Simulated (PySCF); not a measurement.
# Timings for C7H13B: B97-2 and PBE0

C7H13B (SMILES C=CC1BCCCC1) has 21 atoms, and is taken here as neutral and with spin multiplicity 1. An NMR calculation at the PBE0/pcSseg-1 level (201 basis functions) finished in 24 s in PySCF, on 1 thread of an Intel Xeon 6975P-C (Granite Rapids). Every run below took under a minute.

Neighbour distances: C–C 1.33 to 1.54 Å, B–C 1.56 to 1.58 Å, C–H 1.09 to 1.12 Å, B–H 1.21 Å. NMR calculations, computed with PySCF 2.14.0 (with in-house routines). Settings: pcSseg-1 (201 functions); density fitting. Each one ran with 1 thread of an Intel Xeon 6975P-C (Granite Rapids).
- B97-2: 21 s; mean C shielding 122.1 ppm, mean H shielding 28.54 ppm, HOMO–LUMO gap 5.89 eV
- PBE0 (also field gradients): 24 s; mean C shielding 121.5 ppm, mean H shielding 28.39 ppm, HOMO–LUMO gap 6.12 eV

No ratio is drawn from the two times, since the runs differ in settings.

Each time is the wall time of a single run on a shared host, where other jobs can slow it. The results hold for the settings shown, and need not be converged.
